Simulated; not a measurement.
Timings for C2H6MoOS2: LDA, CCSD(T) and more

C2H6MoOS2 (SMILES C[O][Mo]([CH3])(=[S])=[S]) has 12 atoms, and is taken here as neutral and with spin multiplicity 1. A run at the CCSD(T)/def2-SVP level (139 basis functions) needed 12 s, on 4 threads of an AMD EPYC 9R45 (Zen 5). Every run below took under a minute.

Neighbour distances include: Mo–S 2.10 Å, Mo–O 1.83 Å, Mo–C 2.09 Å, C–O 1.40 Å. Single points, run with an electronic-structure code. Settings: core potential. Each one ran with 4 threads of an AMD EPYC 9R45 (Zen 5).

Method        Basis                       Energy (hartree)  Correlation energy (hartree)  HOMO–LUMO gap (eV)  Dipole (D)  Wall time  Notes
LDA           def2-TZVPP (317 functions)  −1015.74192       –                             2.45                –           1.1 s
revPBE-D4     def2-TZVPP (317 functions)  −1019.77836       –                             2.49                –           1.6 s
B97M-V        def2-TZVPP (317 functions)  −1019.64840       –                             2.84                –           6.5 s
r²SCAN-D4     def2-TZVPP (317 functions)  −1019.77696       –                             2.75                3.54        3.5 s      also forces
CAM-B3LYP-D4  def2-TZVPP (317 functions)  −1019.75336       –                             6.48                –           3.1 s
HSE06-D4      def2-TZVPP (317 functions)  −1019.37222       –                             3.50                –           2.9 s
PBE0-D4       def2-TZVPP (317 functions)  −1019.39544       –                             4.26                –           2.7 s
PBE-QIDH      def2-TZVPP (317 functions)  −1019.13743       –                             –                   –           5.5 s      13 frozen orbitals
MP2           def2-TZVPP (317 functions)  −1018.38543       −1.57134                      –                   –           5.5 s      13 frozen orbitals
RPA@PBE       def2-TZVPP (317 functions)  −1019.05208       −2.33006                      –                   –           5.5 s      13 frozen orbitals
CCSD(T)       def2-SVP (139 functions)    −1017.56842       −1.24037                      –                   –           12 s       13 frozen orbitals

With matching settings and hardware, PBE-QIDH/def2-TZVPP took about 5.0 times as long as LDA/def2-TZVPP, MP2/def2-TZVPP about 5.0 times and RPA@PBE/def2-TZVPP about 5.0 times. No ratio to LDA/def2-TZVPP is drawn for r²SCAN-D4/def2-TZVPP or CCSD(T)/def2-SVP, since the runs differ in settings.

The CCSD(T)/def2-SVP run was launched with:
    dft run in.yaml --threads 4 --pin off --events-out ev --progress --plain --max-ram 11315MiB

Times are wall-clock times, each measured once on a shared host, where other jobs can slow it. The program was a development build of December 2026, and later builds may differ in speed. Unless noted, its times include a search for a lower state from other starts. Results belong to these settings; their convergence is not shown here.
